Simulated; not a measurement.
# BGe2H4: results and run times by method

BGe2H4 has 7 atoms, and is taken here as neutral and with spin multiplicity 2. A run at the CCSD(T)/def2-SVP level (98 basis functions) finished in 28 s, on 2 threads of an Arm Neoverse V2.

Neighbour distances: Ge–Ge 2.48 Å, B–Ge 1.98 to 2.16 Å, Ge–H 1.54 to 1.89 Å, B–H 1.20 to 1.31 Å. Single points, run with an electronic-structure code. Settings: unrestricted. Hardware for each run: 2 threads of an Arm Neoverse V2.
- MP2 (def2-TZVPP, 183 functions; 19 frozen orbitals): 13 s; energy −4178.27049 hartree, correlation energy −0.60144 hartree
- CCSD(T) (def2-SVP, 98 functions; 19 frozen orbitals): 28 s; energy −4177.68937 hartree, correlation energy −0.57760 hartree

No ratio is drawn from the two times, since the runs differ in settings.

The CCSD(T)/def2-SVP run was launched with `dft run input.yaml --threads 2 --pin off --max-ram 4350MiB --events-out events.jsonl --progress --plain --runs-dir runs`.

Each time is the wall time of a single run on a host shared with other jobs, which makes it rough. The times of the program are those of a development build of December 2026. Unless noted, its times include a search for a lower state from other starts. The results hold for the settings shown, and need not be converged.
